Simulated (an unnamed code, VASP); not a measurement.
# The cost of calculations on NaAlBr4

The system is a crystal of composition NaAlBr4. A relaxation of cell and atoms at the r²SCAN+rVV10 level (6 atoms, 4×4×4 k mesh) needed 3.3 min in the unnamed code, on 2 threads of an Arm Neoverse V1.

Starting cell: 6 atoms, space group I-4, edges of 6.608 Å, angles of 113.9°, 113.9° and 100.9°, 36.42 Å³ per atom. Relaxation of cell and atoms, run with the unnamed code. Settings: plane waves to 500 eV with PAW; a 4×4×4 k mesh; no spin polarisation. r²SCAN+rVV10 took 3.3 min on 2 threads of an Arm Neoverse V1. Result: relaxed volume 33.56 Å³/atom, gap 4.68 eV.

The cell is the same as at the start above. Single point with forces and stress, run with VASP 6.6.1. Settings: plane waves to 500 eV with PAW (Al, Br, Na_pv); a 6×6×6 k mesh; no spin polarisation; PBEsol. Result: gap 4.26 eV, pressure 0.0 GPa.

The r²SCAN+rVV10 run was launched with `dft run input.yaml --threads 2 --pin off --max-ram 2211MiB --backend cpu --events-out ev --progress --plain --runs-dir out`.

Times are wall-clock times, each measured once on a shared host, where other jobs can slow it. The unnamed code was a development build of December 2026, and later builds may differ in speed. Gaps are read on the k mesh, which can miss the band edges. The results hold for the settings shown, and need not be converged.
